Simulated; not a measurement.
Timings for B2Si: r²SCAN and PBE0

B2Si has 3 atoms, and is taken here as neutral and with spin multiplicity 1. A geometry optimisation at the PBE0/def2-TZVP level (99 basis functions) needed 21 s, on 1 thread of an AMD EPYC 7R43 (Zen 3).

Neighbour distances at the start: B–Si 1.78 Å. Geometry optimisation, run with an electronic-structure code. Settings: def2-TZVP (99 functions). PBE0 took 21 s on 1 thread of an AMD EPYC 7R43 (Zen 3). Result: energy −338.64659 hartree.

Neighbour distances at the start: B–Si 1.81 to 1.82 Å. Geometry optimisation, computed with an electronic-structure code. Settings: def2-TZVP (99 functions); no search from other starts. r²SCAN-D4 took 14 s on 2 threads of an Arm Neoverse V2. Result: energy −338.93643 hartree, HOMO–LUMO gap 1.30 eV, dipole 1.18 D.

The PBE0 run was launched with:
    dft run in.yaml --threads 1 --pin off --events-out ev --progress --plain --max-ram 2176MiB

Each time is the wall time of a single run on a host shared with other jobs, which makes it rough. The program was a development build of December 2026, and later builds may differ in speed. Unless noted, its times include a search for a lower state from other starts. The results hold for the settings shown, and need not be converged.
